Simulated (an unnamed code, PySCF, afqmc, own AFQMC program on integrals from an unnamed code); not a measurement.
# What PBE and CCSDT(Q) cost for BH2O

BH2O has 4 atoms, and is taken here as neutral and with spin multiplicity 4, which need not be its ground state. A run at the CCSDT(Q)/cc-pVTZ level (88 basis functions) took 16 s in the unnamed code, on one NVIDIA H100 GPU and 2 threads of an AMD EPYC 7R13 (Zen 3).

Neighbour distances: B–O 1.28 Å, B–H 1.21 Å. Single points, run with the unnamed code. Settings: unrestricted.

| Method | Basis | Energy (hartree) | Correlation energy (hartree) | Wall time | Hardware | Notes |
| --- | --- | --- | --- | --- | --- | --- |
| BLYP | cc-pVTZ (88 functions) | −101.01382 | – | 1.8 s | 1 × NVIDIA H100 + 2 threads, AMD EPYC 7R13 (Zen 3) |  |
| PBE | cc-pVTZ (88 functions) | −100.91208 | – | 2.0 s | 1 × NVIDIA H100 + 2 threads, AMD EPYC 7R13 (Zen 3) |  |
| r²SCAN | cc-pVTZ (88 functions) | −100.98821 | – | 1.8 s | 1 × NVIDIA H100 + 2 threads, AMD EPYC 7R13 (Zen 3) |  |
| HF | cc-pVTZ (88 functions) | −100.50178 | – | 1.2 s | 1 thread, AMD EPYC 7R13 (Zen 3) |  |
| B3LYP | cc-pVTZ (88 functions) | −101.04208 | – | 1.5 s | 1 × NVIDIA H100 + 2 threads, AMD EPYC 7R13 (Zen 3) |  |
| PBE0 | cc-pVTZ (88 functions) | −100.91700 | – | 1.4 s | 1 × NVIDIA H100 + 2 threads, AMD EPYC 7R13 (Zen 3) |  |
| ωB97M-V | cc-pVTZ (88 functions) | −100.98388 | – | 1.6 s | 1 × NVIDIA H100 + 2 threads, AMD EPYC 7R13 (Zen 3) |  |
| B2PLYP | cc-pVTZ (88 functions) | −100.94993 | – | 1.4 s | 1 × NVIDIA H100 + 2 threads, AMD EPYC 7R13 (Zen 3) | 2 frozen orbitals |
| RPA@PBE | cc-pVTZ (88 functions) | −101.00031 | −0.51765 | 2.3 s | 1 × NVIDIA H100 + 2 threads, AMD EPYC 7R13 (Zen 3) | 2 frozen orbitals |
| CCSD(T) | cc-pVTZ (88 functions) | −100.82167 | −0.31990 | 2.3 s | 1 × NVIDIA H100 + 2 threads, AMD EPYC 7R13 (Zen 3) | 2 frozen orbitals |
| CCSD(T) | def2-QZVPP (174 functions) | −100.85166 | −0.33971 | 11 s | 1 × NVIDIA H100 + 1 thread, AMD EPYC 7R13 (Zen 3) | 2 frozen orbitals |
| CCSDT(Q) | cc-pVTZ (88 functions) | −100.82324 | −0.32147 | 16 s | 1 × NVIDIA H100 + 2 threads, AMD EPYC 7R13 (Zen 3) | 2 frozen orbitals |

No ratio to PBE/cc-pVTZ is drawn for the higher levels, because of different hardware or settings or searches for a lower state. CCSDT(Q)/cc-pVTZ lies 1.57 millihartree below CCSD(T)/cc-pVTZ.

The geometry is the same as above. Single point, computed with afqmc (an in-house AFQMC program). Settings: cc-pVDZ (38 functions); unrestricted; 11 correlated electrons; integrals made beforehand. AFQMC/CISD (phaseless, with the CISD trial state; statistical error 0.10 millihartree) result: energy −100.72231 hartree.

Neighbour distances: B–O 1.28 Å, B–H 1.21 Å. Single points, run with PySCF 2.14.0. Settings: STO-3G (12 functions); unrestricted. Each run used 1 thread of an Arm Neoverse V1.

| Method | Energy (hartree) | Correlation energy (hartree) | Dipole (D) | Notes |
| --- | --- | --- | --- | --- |
| PBE | −99.50146 | – | 0.95 |  |
| r²SCAN | −99.59158 | – | 0.98 |  |
| PBE0 | −99.52296 | – | 1.06 |  |
| B2PLYP | −99.47839 | – | – | 2 frozen orbitals |
| MP2 | −99.17470 | −0.04024 | – | 2 frozen orbitals |
| CISD | −99.19775 | −0.06329 | – | 2 frozen orbitals |
| CCSD(T) | −99.20023 | −0.06578 | – | 2 frozen orbitals |
| CCSDT | −99.20065 | −0.06620 | – | 2 frozen orbitals |

No ratio to PBE is drawn for the higher levels, because of a very short run. CCSDT lies 0.42 millihartree below CCSD(T).

The geometry is the same as just above. Single points, run with the unnamed code. Settings: unrestricted. Each one ran with 1 thread of an Arm Neoverse V2.

| Method | Basis | Energy (hartree) | Wall time | Notes |
| --- | --- | --- | --- | --- |
| PBE | def2-TZVPPD (111 functions) | −100.91793 | 10 s |  |
| full CI | STO-3G (12 functions) | −99.20058 | 0.24 s | 2 frozen orbitals |

The CCSDT(Q)/cc-pVTZ run was launched with `dft run in.yaml --threads 2 --pin off --events-out ev --progress --plain --max-ram 15360MiB --backend cuda --devices 0, --max-vram 18GiB`.

Each time is the wall time of a single run on a host shared with other jobs, which makes it rough. Other jobs may have used the GPU too. The times of the unnamed code are those of a development build of December 2026. Unless noted, its times include a search for a lower state from other starts. The results hold for the settings shown, and need not be converged.
